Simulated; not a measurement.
# What PBE and r²SCAN cost for W2N3

The system is a crystal of composition W2N3. A relaxation of cell and atoms at the r²SCAN level (10 atoms, 8×8×8 k mesh) took 9.6 min, on 2 threads of an Arm Neoverse V2.

Starting cell: 10 atoms, space group Cm, edges of 4.980, 4.980 and 5.353 Å, angles of 99.1°, 99.1° and 119.7°, 10.95 Å³ per atom. Relaxations of cell and atoms, computed with an electronic-structure code. Settings: no spin polarisation.

| Method | Basis | k mesh | Relaxed volume (Å³/atom) | Gap (eV) | Wall time | Hardware | Notes |
| --- | --- | --- | --- | --- | --- | --- | --- |
| PBE | PAW, 420 eV | 8×8×8 | 11.05 | none | 7.6 min | 2 threads, Arm Neoverse V1 |  |
| PBEsol | PAW, 420 eV | 8×8×8 | 10.76 | none | 7.8 min | 2 threads, Arm Neoverse V1 |  |
| r²SCAN | PAW, 500 eV | 8×8×8 | 10.87 | none | 9.6 min | 2 threads, Arm Neoverse V2 | also fields on a grid |
| r²SCAN | PAW, 500 eV | 10×10×8 | 10.87 | none | 28 min | 1 thread, Arm Neoverse V2 |  |

No ratio to PBE is drawn for r²SCAN (8×8×8 mesh) or r²SCAN (10×10×8 mesh), since the runs differ in hardware and settings.

The r²SCAN (8×8×8 mesh) run was launched with `dft run input.yaml --threads 2 --pin off --max-ram 5120MiB --backend cpu --events-out ev --progress --plain --runs-dir out`.

Each time is the wall time of a single run on a shared host, where other jobs can slow it. The times of the program are those of a development build of December 2026. The results hold for the settings shown, and need not be converged.
